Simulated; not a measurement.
# Sn2H2O3Cl2: results and run times by method

Sn2H2O3Cl2 has 9 atoms, and is taken here as neutral and with spin multiplicity 1. A run at the CCSD(T)/def2-SVP level (140 basis functions) needed 1.9 min, on 2 threads of an Intel Xeon at 2.5 GHz (Skylake/Cascade Lake). Every run below took under five minutes.

Neighbour distances: Sn–Sn 3.16 Å, Sn–Cl 2.35 Å, Sn–O 1.96 to 2.44 Å, O–H 0.98 to 1.00 Å. Single points, run with an electronic-structure code. Settings: core potential. Hardware for each run: 2 threads of an Intel Xeon at 2.5 GHz (Skylake/Cascade Lake).
- MP2 (def2-TZVPP, 305 functions; 21 frozen orbitals): 47 s; energy −1573.49610 hartree, correlation energy −1.74317 hartree
- CCSD(T) (def2-SVP, 140 functions; 21 frozen orbitals): 1.9 min; energy −1572.23451 hartree, correlation energy −1.11096 hartree

No cost ratio is given, since the runs differ in settings.

The CCSD(T)/def2-SVP run was launched with `dft run input.yaml --threads 2 --pin off --max-ram 4350MiB --events-out events.jsonl --progress --plain --runs-dir runs`.

Times are wall-clock times, each measured once on a host shared with other jobs, which makes it rough. The program was a development build of December 2026, and later builds may differ in speed. Unless noted, its times include a search for a lower state from other starts. Results belong to these settings; their convergence is not shown here.
